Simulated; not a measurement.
# C2H5LiSi at 2 levels of theory: results, times and hardware

C2H5LiSi has 9 atoms, and is taken here as neutral and with spin multiplicity 1. A geometry optimisation at the PBE0-D4/def2-TZVP level (143 basis functions) finished in 46 s, on 2 threads of an Arm Neoverse V2. Every run below took under a minute.

Neighbour distances at the start include: Si–C 1.88 Å, C–C 1.34 Å, Li–C 1.91 to 2.45 Å, Si–H 1.47 Å. Geometry optimisation, computed with an electronic-structure code. Settings: def2-TZVP (143 functions). PBE0-D4 took 46 s on 2 threads of an Arm Neoverse V2. Result: energy −375.97435 hartree, dipole 6.12 D.

Neighbour distances at the start include: Si–C 1.49 Å, C–C 1.70 Å, Li–C 1.94 to 2.45 Å, Si–H 1.42 Å. Geometry optimisation, run with an electronic-structure code. Settings: def2-SVP (80 functions). PBE-D4 took 17 s on 2 threads of an Arm Neoverse V1. Result: energy −375.73761 hartree, dipole 5.85 D.

The PBE0-D4/def2-TZVP run was launched with `dft run in.yaml --threads 2 --pin off --events-out ev --progress --plain --max-ram 4352MiB`.

Each time is the wall time of a single run on a host shared with other jobs, which makes it rough. The program was a development build of December 2026, and later builds may differ in speed. Unless noted, its times include a search for a lower state from other starts. The results hold for the settings shown, and need not be converged.
